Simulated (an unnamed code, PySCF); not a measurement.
# C4H10ClNSi at 4 levels of theory: results, times and hardware

C4H10ClNSi (SMILES Cl[SiH2]N1CCCC1) has 17 atoms, and is taken here as neutral and with spin multiplicity 1. A run at the CCSD(T)/def2-SVP level (156 basis functions) finished in 45 s in the unnamed code, on 4 threads of an Arm Neoverse V1.

Neighbour distances include: Si–Cl 2.09 Å, Si–N 1.71 Å, C–N 1.46 to 1.47 Å, C–C 1.52 to 1.53 Å. Single points, run with the unnamed code. Hardware for each run: 4 threads of an Arm Neoverse V1.
- MP2 (def2-TZVPP, 379 functions; 15 frozen orbitals): 13 s; energy −961.55277 hartree, correlation energy −1.20075 hartree
- CCSD(T) (def2-SVP, 156 functions; 15 frozen orbitals): 45 s; energy −960.92319 hartree, correlation energy −1.06542 hartree

No ratio is drawn from the two times, since the runs differ in settings.

Another geometry was used too. Neighbour distances include: Si–Cl 2.01 Å, Si–N 1.70 Å, C–N 1.45 to 1.46 Å, C–C 1.52 to 1.53 Å. NMR calculation with field gradients and fields on a grid, run with PySCF 2.14.0 (with in-house routines). Settings: pcSseg-1 (183 functions); density fitting; ωB97X. Result: mean C shielding 151.0 ppm, mean H shielding 28.79 ppm, HOMO–LUMO gap 11.37 eV.

Another geometry was used too. Neighbour distances include: Si–Cl 2.01 Å, Si–N 1.70 Å, C–N 1.45 Å, C–C 1.52 to 1.53 Å. Single point, run with the unnamed code. Settings: def2-SVP (156 functions); no search from other starts. r²SCAN-D4 took 2.4 s on 4 threads of an Arm Neoverse V1. Result: energy −962.37494 hartree.

The CCSD(T)/def2-SVP run was launched with `dft run input.yaml --threads 4 --pin off --max-ram 7830MiB --events-out events.jsonl --progress --plain --runs-dir runs`.

Times are wall-clock times, each measured once on a shared host, where other jobs can slow it. The times of the unnamed code are those of a development build of December 2026. Unless noted, its times include a search for a lower state from other starts. Results belong to these settings; their convergence is not shown here.
